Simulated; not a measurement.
# CH2BI: results and run times by method

CH2BI has 5 atoms, and is taken here as neutral and with spin multiplicity 1. A run at the CCSD(T)/def2-TZVPP level (140 basis functions) finished in 22 s, on 2 threads of an Arm Neoverse V1. Every run below took under a minute.

Neighbour distances: C–I 1.94 Å, B–C 1.34 Å, I–H 1.66 Å, B–H 1.18 Å. Single points, computed with an electronic-structure code. Settings: def2-TZVPP (140 functions); core potential. Each one ran with 2 threads of an Arm Neoverse V1.

| Method | Energy (hartree) | Correlation energy (hartree) | HOMO–LUMO gap (eV) | Wall time | Notes |
| --- | --- | --- | --- | --- | --- |
| PBE-D4 | −361.60002 | – | – | 1.2 s |  |
| r²SCAN-D4 | −361.77202 | – | – | 2.7 s |  |
| B3LYP-D4 | −361.80598 | – | – | 1.9 s |  |
| PBE0-D4 | −361.62576 | – | 4.12 | 1.6 s |  |
| ωB97M-V | −361.64413 | – | – | 6.0 s |  |
| CCSD(T) | −360.97055 | −0.78258 | – | 22 s | 6 frozen orbitals |

At the same numerical settings on the same kind of machine, r²SCAN-D4 took about 2.2 times as long as PBE-D4, ωB97M-V about 4.8 times and CCSD(T) about 17 times.

The CCSD(T) run was launched with `dft run in.yaml --threads 2 --pin off --events-out ev --progress --plain --max-ram 4352MiB`.

Each time is the wall time of a single run on a shared host, where other jobs can slow it. The program was a development build of December 2026, and later builds may differ in speed. Unless noted, its times include a search for a lower state from other starts. The results hold for the settings shown, and need not be converged.
